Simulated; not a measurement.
# The cost of calculations on C5H6N2O

C5H6N2O (SMILES Cn1cc(C=O)cn1) has 14 atoms, and is taken here as neutral and with spin multiplicity 1. A run at the r²SCAN-D4/def2-SVP level (142 basis functions) finished in 1.8 s, on 4 threads of an Arm Neoverse V1. Every run below took under ten seconds.

Neighbour distances include: C–O 1.21 Å, N–N 1.34 Å, C–N 1.31 to 1.43 Å, C–C 1.39 to 1.45 Å. Single points, computed with an electronic-structure code. Each one ran with 4 threads of an Arm Neoverse V1.
- r²SCAN-D4 (def2-SVP, 142 functions; no search from other starts): 1.8 s; energy −378.35353 hartree
- HF (STO-3G, 46 functions): 0.20 s; energy −371.78016 hartree

No cost ratio is given, since the runs differ in settings.

The r²SCAN-D4/def2-SVP run was launched with `dft run input.yaml --threads 4 --pin off --max-ram 7830MiB --events-out events.jsonl --progress --plain --runs-dir runs`.

Each time is the wall time of a single run on a shared host, where other jobs can slow it. The program was a development build of December 2026, and later builds may differ in speed. Unless noted, its times include a search for a lower state from other starts. The results hold for the settings shown, and need not be converged.
